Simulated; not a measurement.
# What PBE and RPA@PBE cost for CrO2

CrO2 has 3 atoms, and is taken here with a charge of +1 and with spin multiplicity 4, which need not be its ground state. A run at the RPA@PBE/def2-SVP level (59 basis functions) finished in 17 s, on 1 thread of an AMD EPYC 7R13 (Zen 3).

Neighbour distances: Cr–O 1.59 Å. Single points, run with an electronic-structure code. Settings: def2-SVP (59 functions); unrestricted. Hardware for each run: 1 thread of an AMD EPYC 7R13 (Zen 3).

| Method | Energy (hartree) | Correlation energy (hartree) | Wall time | Notes |
| --- | --- | --- | --- | --- |
| PBE | −1193.90094 | – | 13 s |  |
| r²SCAN | −1194.15987 | – | 34 s | also forces |
| HF | −1192.31532 | – | 21 s |  |
| B3LYP | −1194.24949 | – | 3.7 s |  |
| HSE06 | −1193.83502 | – | 4.7 s |  |
| ωB97M-V | −1194.09803 | – | 19 s | also forces |
| B2PLYP | −1193.83019 | – | 15 s | 11 frozen orbitals |
| RPA@PBE | −1193.03461 | −0.91603 | 17 s | 11 frozen orbitals |

No ratio to PBE is drawn for the higher levels, because of different settings or searches for a lower state. ⟨S²⟩ of the unrestricted determinant reaches 4.72, against 3.75 for a pure spin state.

The RPA@PBE run was launched with `dft run in.yaml --threads 1 --pin off --events-out ev --progress --plain --max-ram 4096MiB --backend cpu`.

Times are wall-clock times, each measured once on a shared host, where other jobs can slow it. The program was a development build of December 2026, and later builds may differ in speed. Unless noted, its times include a search for a lower state from other starts. The results hold for the settings shown, and need not be converged.
